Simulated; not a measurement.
# PbSn3O8: results and run times by method

The system is a crystal of composition PbSn3O8. A relaxation of cell and atoms at the r²SCAN level (12 atoms, 8×8×8 k mesh) finished in 11 min, on 2 threads of an Arm Neoverse V1.

Starting cell: 12 atoms, space group Immm, edges of 5.811 Å, angles of 108.2°, 108.2° and 112°, 12.57 Å³ per atom. Relaxation of cell and atoms, run with an electronic-structure code. Further output: fields on a grid. Settings: plane waves to 500 eV with PAW; an 8×8×8 k mesh; no spin polarisation. r²SCAN took 11 min on 2 threads of an Arm Neoverse V1. Result: relaxed volume 12.55 Å³/atom, gap 0.88 eV.

Starting cell: 12 atoms, space group Immm, edges of 5.893, 5.893 and 5.895 Å, angles of 108.2°, 108.2° and 112.1°, 13.11 Å³ per atom. Relaxation of cell and atoms, run with an electronic-structure code. Settings: plane waves to 420 eV with PAW; an 8×8×8 k mesh; no spin polarisation. PBE took 4.2 min on 2 threads of an Arm Neoverse V2. Result: relaxed volume 13.09 Å³/atom, no gap.

The r²SCAN run was launched with `dft run input.yaml --threads 2 --pin off --max-ram 5120MiB --backend cpu --events-out ev --progress --plain --runs-dir out`.

Each time is the wall time of a single run on a shared host, where other jobs can slow it. The times of the program are those of a development build of December 2026. Gaps are read on the k mesh, which can miss the band edges. The results hold for the settings shown, and need not be converged.
